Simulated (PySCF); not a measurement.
# Timings for C2H2N2: PBE and PBE0

C2H2N2 (SMILES [CH]=NC#[NH+]) has 6 atoms, and is taken here with a charge of +1 and with spin multiplicity 2. A run at the PBE0-D3(BJ)/def2-TZVP level (136 basis functions) finished in 4.8 s in PySCF, on 1 thread of an Arm Neoverse V1.

Neighbour distances: C–N 1.16 to 1.27 Å, N–H 1.01 Å, C–H 1.10 Å. Single points, run with PySCF 2.14.0 (with in-house routines). Settings: def2-TZVP (136 functions); unrestricted; density fitting. Each one ran with 1 thread of an Arm Neoverse V1.

| Method | Energy (hartree) | Wall time |
| --- | --- | --- |
| PBE-D3(BJ) | −186.35834 | 6.6 s |
| PBE0-D3(BJ) | −186.35200 | 4.8 s |

At the same numerical settings on the same kind of machine, PBE0-D3(BJ) took about 0.73 times as long as PBE-D3(BJ). A ratio under one can come from fewer iterations or a quieter host.

Times are wall-clock times, each measured once on a host shared with other jobs, which makes it rough. The results hold for the settings shown, and need not be converged.
